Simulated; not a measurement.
CH5FSeSn: results and run times by method

CH5FSeSn (SMILES [CH3][SnH]([F])[SeH]) has 9 atoms, and is taken here as neutral and with spin multiplicity 1. A run at the CCSD(T)/def2-TZVPP level (230 basis functions) finished in 49 s, on 4 threads of an Intel Xeon 6975P-C (Granite Rapids). Every run below took under a minute.

Neighbour distances include: Sn–Se 2.51 Å, Sn–F 1.93 Å, Sn–C 2.12 Å, Sn–H 1.70 Å. Single points, run with an electronic-structure code. Settings: core potential. Each run used 4 threads of an Intel Xeon 6975P-C (Granite Rapids).

Method     Basis                       Energy (hartree)  Correlation energy (hartree)  HOMO–LUMO gap (eV)  Dipole (D)  Wall time  Notes
LDA        def2-TZVPP (230 functions)  −2752.14076       –                             4.29                –           0.75 s
revPBE-D4  def2-TZVPP (230 functions)  −2756.75302       –                             4.44                –           1.1 s
B97M-V     def2-TZVPP (230 functions)  −2756.46599       –                             5.05                –           4.1 s
r²SCAN-D4  def2-TZVPP (230 functions)  −2756.94228       –                             4.94                3.09        2.3 s      also forces
BHLYP-D4   def2-TZVPP (230 functions)  −2756.79806       –                             8.38                –           1.8 s
HSE06-D4   def2-TZVPP (230 functions)  −2756.51118       –                             5.70                –           1.9 s
PBE0-D4    def2-TZVPP (230 functions)  −2756.51696       –                             6.47                –           1.7 s
PBE-QIDH   def2-TZVPP (230 functions)  −2755.98264       –                             –                   –           3.2 s      15 frozen orbitals
MP2        def2-QZVPP (435 functions)  −2755.18051       −1.58626                      –                   –           12 s       15 frozen orbitals
RPA@PBE    def2-TZVPP (230 functions)  −2755.03998       −1.56863                      –                   –           3.3 s      15 frozen orbitals
CCSD(T)    def2-TZVPP (230 functions)  −2754.62225       −1.08504                      –                   –           49 s       15 frozen orbitals

At the same numerical settings on the same kind of machine, PBE-QIDH/def2-TZVPP took about 2.8 times as long as revPBE-D4/def2-TZVPP, RPA@PBE/def2-TZVPP about 2.9 times and CCSD(T)/def2-TZVPP about 43 times. No ratio to revPBE-D4/def2-TZVPP is drawn for r²SCAN-D4/def2-TZVPP or MP2/def2-QZVPP, since the runs differ in settings.

The CCSD(T)/def2-TZVPP run was launched with:
    dft run in.yaml --threads 4 --pin off --events-out ev --progress --plain --max-ram 10444MiB

Each time is the wall time of a single run on a host shared with other jobs, which makes it rough. The times of the program are those of a development build of December 2026. Unless noted, its times include a search for a lower state from other starts. Results belong to these settings; their convergence is not shown here.
